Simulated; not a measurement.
# GaSiH4SF: results and run times by method

GaSiH4SF (SMILES F[SiH](S)[GaH2]) has 8 atoms, and is taken here as neutral and with spin multiplicity 1. A run at the CCSD(T)/def2-TZVPP level (219 basis functions) needed 53 s, on 4 threads of an Intel Xeon Platinum 8488C (Sapphire Rapids). Every run below took under a minute.

Neighbour distances include: Ga–Si 2.41 Å, Si–S 2.14 Å, Si–F 1.61 Å, Ga–H 1.57 Å. Single points, run with an electronic-structure code. Each one ran with 4 threads of an Intel Xeon Platinum 8488C (Sapphire Rapids).

| Method | Basis | Energy (hartree) | Correlation energy (hartree) | HOMO–LUMO gap (eV) | Dipole (D) | Wall time | Notes |
| --- | --- | --- | --- | --- | --- | --- | --- |
| LDA | def2-TZVPP (219 functions) | −2708.71167 | – | 3.09 | – | 0.85 s |  |
| BLYP-D4 | def2-TZVPP (219 functions) | −2714.99940 | – | 3.19 | – | 1.2 s |  |
| B97M-V | def2-TZVPP (219 functions) | −2714.35715 | – | 3.61 | – | 4.1 s |  |
| r²SCAN-D4 | def2-TZVPP (219 functions) | −2714.82972 | – | 3.70 | 1.20 | 2.8 s | also forces |
| HSE06-D4 | def2-TZVPP (219 functions) | −2714.30839 | – | 4.35 | – | 2.3 s |  |
| PBE0-D4 | def2-TZVPP (219 functions) | −2714.32758 | – | 5.11 | – | 1.9 s |  |
| ωB97X-V | def2-TZVPP (219 functions) | −2714.61550 | – | 9.26 | – | 5.0 s |  |
| PBE-QIDH | def2-TZVPP (219 functions) | −2713.80200 | – | – | – | 3.5 s | 20 frozen orbitals |
| MP2 | def2-QZVPP (406 functions) | −2712.77101 | −1.07427 | – | – | 13 s | 20 frozen orbitals |
| RPA@PBE | def2-TZVPP (219 functions) | −2712.82810 | −1.27292 | – | – | 2.9 s | 20 frozen orbitals |
| CCSD(T) | def2-TZVPP (219 functions) | −2712.47376 | −0.84301 | – | – | 53 s | 20 frozen orbitals |

At the same numerical settings on the same kind of machine, PBE-QIDH/def2-TZVPP took about 2.8 times as long as BLYP-D4/def2-TZVPP, RPA@PBE/def2-TZVPP about 2.3 times and CCSD(T)/def2-TZVPP about 42 times. No ratio to BLYP-D4/def2-TZVPP is drawn for r²SCAN-D4/def2-TZVPP or MP2/def2-QZVPP, since the runs differ in settings.

The CCSD(T)/def2-TZVPP run was launched with `dft run in.yaml --threads 4 --pin off --events-out ev --progress --plain --max-ram 10444MiB`.

Each time is the wall time of a single run on a shared host, where other jobs can slow it. The program was a development build of December 2026, and later builds may differ in speed. Unless noted, its times include a search for a lower state from other starts. The results hold for the settings shown, and need not be converged.
